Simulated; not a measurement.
# Ge64H: results and run times by method

The system is a supercell of composition Ge64H with a charge of +1 per cell. A run at the HSE06 level (65 atoms, 1×1×1 shifted k mesh) needed 1.7 min, on one NVIDIA H100 GPU and 2 threads of an AMD EPYC 7R13 (Zen 3).

Cell: 65 atoms, edges of 11.351 Å, angles of 90°, 22.50 Å³ per atom. Single points with forces, populations and analysis of states, computed with an electronic-structure code. Settings: a 1×1×1 shifted k mesh; no spin polarisation; symmetry off. Each run used one NVIDIA H100 GPU and 2 threads of an AMD EPYC 7R13 (Zen 3).

| Method | Basis | Gap (eV) | Largest force (eV/Å) | Wall time |
| --- | --- | --- | --- | --- |
| LDA | PAW, 420 eV | 0.24 | 0.084 | 7.4 s |
| PBE | PAW, 420 eV | 0.25 | 0.062 | 11 s |
| r²SCAN | PAW, 500 eV | 0.29 | 0.396 | 17 s |
| HSE06 | PAW, 420 eV | – | 0.324 | 1.7 min |
| PBE0 | PAW, 420 eV | – | 0.368 | 2.1 min |

No ratio to PBE is drawn for r²SCAN, HSE06 or PBE0, because of different settings or a GPU on a shared host. At one k point in this cell, the results of HSE06 and PBE0 may be off.

The HSE06 run was launched with `dft run in.yaml --threads 2 --pin off --max-ram 19000MiB --runs-dir r --events-out ev --progress --plain --backend cuda --devices 0, --max-vram 18GiB`.

Each time is the wall time of a single run on a host shared with other jobs, which makes it rough. Other jobs may have used the GPU too. The times of the program are those of a development build of December 2026. Gaps lie between the cell's highest filled and lowest empty level on the k mesh. Results belong to these settings; their convergence is not shown here.
